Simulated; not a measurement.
# B31As32 at 2 levels of theory: results, times and hardware

The system is a supercell of composition B31As32 with a charge of −1 per cell. A run at the HSE06 level (63 atoms, 1×1×1 shifted k mesh) took 51 s, on one NVIDIA GB300 GPU and 8 threads of an Arm Neoverse V2.

Cell: 63 atoms, edges of 9.536 Å, angles of 90°, 13.76 Å³ per atom. Single point with forces, populations and analysis of states, computed with an electronic-structure code. Settings: plane waves to 420 eV with PAW; a 1×1×1 shifted k mesh; spin-polarised; symmetry off. HSE06 took 51 s on one NVIDIA GB300 GPU and 8 threads of an Arm Neoverse V2. Result: largest force 0.335 eV/Å.

At one k point in this cell, the results of HSE06 may be off.

Starting cell: 63 atoms, edges of 9.536 Å, angles of 90°, 13.76 Å³ per atom. Its atoms' positions may differ from those above. Relaxation of the atoms, computed with an electronic-structure code. Further output: populations. Settings: plane waves to 420 eV with PAW; a 1×1×1 shifted k mesh; spin-polarised; symmetry off. PBEsol took 8.1 s on one NVIDIA GB300 GPU and 8 threads of an Arm Neoverse V2. Result: gap 0.29 eV, net moment 2.00 μB.

The HSE06 run was launched with `dft run in.yaml --threads 8 --pin off --max-ram 118750MiB --runs-dir r --events-out ev --progress --plain --backend cuda --devices 0,`.

Each time is the wall time of a single run on a host shared with other jobs, which makes it rough. Other jobs may have used the GPU too. The program was a development build of December 2026, and later builds may differ in speed. With spin, its times can include a search for a lower state. Gaps lie between the cell's highest filled and lowest empty level on the k mesh. Results belong to these settings; their convergence is not shown here.
